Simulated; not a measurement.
# Timings for C2H10GeSi: PBE, CCSD(T) and more

C2H10GeSi (SMILES C[CH]([SiH3])[GeH3]) has 14 atoms, and is taken here as neutral and with spin multiplicity 1. A run at the CCSD(T)/def2-TZVPP level (292 basis functions) needed 14 s, on one NVIDIA H100 GPU and 2 threads of an AMD EPYC 7R13 (Zen 3). Every run below took under a minute.

Neighbour distances include: Ge–C 1.97 Å, Si–C 1.87 Å, C–C 1.53 Å, Ge–H 1.54 Å. Single points, run with an electronic-structure code. Each one ran with one NVIDIA H100 GPU and 2 threads of an AMD EPYC 7R13 (Zen 3).

| Method | Basis | Energy (hartree) | Correlation energy (hartree) | HOMO–LUMO gap (eV) | Dipole (D) | Wall time | Notes |
| --- | --- | --- | --- | --- | --- | --- | --- |
| PBE-D4 | def2-TZVPP (292 functions) | −2448.16322 | – | 6.51 | 0.94 | 4.5 s | also forces |
| r²SCAN-D4 | def2-TZVPP (292 functions) | −2448.66323 | – | 7.17 | 0.94 | 4.7 s | also forces |
| B3LYP-D4 | def2-TZVPP (292 functions) | −2448.84813 | – | 8.05 | 0.91 | 7.5 s | also forces |
| PBE0-D4 | def2-TZVPP (292 functions) | −2448.27005 | – | 8.48 | – | 4.9 s |  |
| ωB97X-V | def2-TZVPP (292 functions) | −2448.49647 | – | 12.68 | – | 9.5 s |  |
| B2PLYP | def2-TZVPP (292 functions) | −2448.17471 | – | – | – | 6.0 s | 16 frozen orbitals |
| MP2 | def2-QZVPP (573 functions) | −2446.99277 | −1.05123 | – | – | 12 s | 16 frozen orbitals |
| CCSD(T) | def2-TZVPP (292 functions) | −2446.72830 | −0.84174 | – | – | 14 s | 16 frozen orbitals |

No ratio to PBE-D4/def2-TZVPP is drawn for the higher levels, because of different settings or a GPU on a shared host. A busy host probably lengthened several of these runs.

The CCSD(T)/def2-TZVPP run was launched with `dft run in.yaml --threads 2 --pin off --events-out ev --progress --plain --max-ram 22528MiB --backend cuda --devices 0, --max-vram 18GiB`.

Each time is the wall time of a single run on a shared host, where other jobs can slow it. Other jobs may have used the GPU too. The times of the program are those of a development build of December 2026. Unless noted, its times include a search for a lower state from other starts. The results hold for the settings shown, and need not be converged.
